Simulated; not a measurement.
# The cost of calculations on GaH4O2Br

GaH4O2Br has 8 atoms, and is taken here as neutral and with spin multiplicity 1. A geometry optimisation at the B3LYP/def2-SVP level (112 basis functions) finished in 47 s, on 2 threads of an Intel Xeon 6975P-C (Granite Rapids). Every run below took under a minute.

Neighbour distances at the start: Ga–O 1.79 Å, Br–H 1.48 Å, Ga–H 1.54 Å, O–H 0.97 Å. No bond of normal length joins GaH3O2 and HBr, which come within 1.92 Å. Geometry optimisation, computed with an electronic-structure code. Settings: def2-SVP (112 functions). B3LYP took 47 s on 2 threads of an Intel Xeon 6975P-C (Granite Rapids). Result: energy −4651.31235 hartree, dipole 4.18 D.

Neighbour distances at the start: Ga–O 1.77 to 1.78 Å, Br–H 1.50 Å, Ga–H 1.57 Å, O–H 0.96 to 0.97 Å. No bond of normal length joins GaH3O2 and HBr, which come within 1.86 Å. Geometry optimisation, run with an electronic-structure code. Settings: def2-SVP (112 functions). r²SCAN took 35 s on 4 threads of an Arm Neoverse V1. Result: energy −4651.14594 hartree, dipole 4.33 D.

The B3LYP run was launched with `dft run input.yaml --threads 2 --pin off --max-ram 3072MiB --backend cpu --events-out ev --progress --plain --runs-dir out`.

Times are wall-clock times, each measured once on a shared host, where other jobs can slow it. The program was a development build of December 2026, and later builds may differ in speed. Unless noted, its times include a search for a lower state from other starts. Results belong to these settings; their convergence is not shown here.
